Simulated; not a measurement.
# SnTe2: results and run times by method

The system is a crystal of composition SnTe2. A run at the r²SCAN level (3 atoms, 12×12×6 k mesh) took 13 s, on 1 thread of an AMD EPYC 9R45 (Zen 5). Every run below took under a minute.

Starting cell: 3 atoms, space group P-6m2, edges of 4.347, 4.347 and 6.691 Å, angles of 90°, 90° and 120°, 36.51 Å³ per atom. Relaxation of cell and atoms, run with an electronic-structure code. Settings: plane waves to 420 eV with PAW; a 12×12×6 k mesh; no spin polarisation. PBE took 38 s on 1 thread of an AMD EPYC 9R45 (Zen 5). Result: relaxed volume 38.43 Å³/atom, gap 0.07 eV.

Another cell: 3 atoms, space group P-6m2, edges of 4.537, 4.537 and 6.468 Å, angles of 90°, 90° and 120°, 38.43 Å³ per atom. Single point with forces and stress, computed with an electronic-structure code. Settings: plane waves to 500 eV with PAW; a 12×12×6 k mesh; no spin polarisation. r²SCAN took 13 s on 1 thread of an AMD EPYC 9R45 (Zen 5). Result: gap 0.21 eV, pressure −0.7 GPa, largest force 0.085 eV/Å.

The r²SCAN run was launched with `dft run input.yaml --threads 1 --pin off --max-ram 2560MiB --backend cpu --events-out ev --progress --plain --runs-dir out`.

Times are wall-clock times, each measured once on a shared host, where other jobs can slow it. The program was a development build of December 2026, and later builds may differ in speed. Gaps are read on the k mesh, which can miss the band edges. Results belong to these settings; their convergence is not shown here.
